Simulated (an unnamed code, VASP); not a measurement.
# Li4Hf4N4 at 2 levels of theory: results, times and hardware

The system is an interface cell of composition Li4Hf4N4. A run at the r²SCAN level (12 atoms, 11×11×2 k mesh) needed 47 min in VASP, with 1 MPI rank on an Intel Xeon Platinum 8375C (Ice Lake).

Cell: 12 atoms, edges of 3.200, 3.200 and 16.730 Å, angles of 90°. Single point with forces and stress, computed with VASP 6.6.1. Settings: plane waves to 720 eV with PAW (Hf_pv, Li_sv, N); an 11×11×2 k mesh; no spin polarisation. r²SCAN took 47 min with 1 MPI rank on an Intel Xeon Platinum 8375C (Ice Lake). Result: no gap, largest force 0.070 eV/Å.

The time of r²SCAN includes a first step with PBE, which took 10 min.

Another structure of this composition, at the start: 12 atoms, edges of 3.200, 3.200 and 17.354 Å, angles of 90°. Relaxation of the atoms and part of the cell, run with the unnamed code. Further output: populations. Settings: plane waves to 500 eV with PAW; an 11×11×2 k mesh; no spin polarisation; r²SCAN. Result: no gap.

Another structure of this composition: 12 atoms, edges of 3.183, 3.183 and 21.219 Å, angles of 90°, 90° and 120°. Single point with forces and stress, run with VASP 6.6.1. Settings: plane waves to 650 eV with PAW (Hf_pv, Li_sv, N); a 12×12×2 k mesh; no spin polarisation. PBEsol took 17 min with 1 MPI rank on an Intel Xeon. Result: no gap, largest force 0.120 eV/Å.

Each step of the r²SCAN (VASP) run was launched with `mpirun -np 1 vasp_std > vasp.out`.

Each time is the wall time of a single run on a shared host, where other jobs can slow it. The unnamed code was a development build of December 2026. The results hold for the settings shown, and need not be converged.
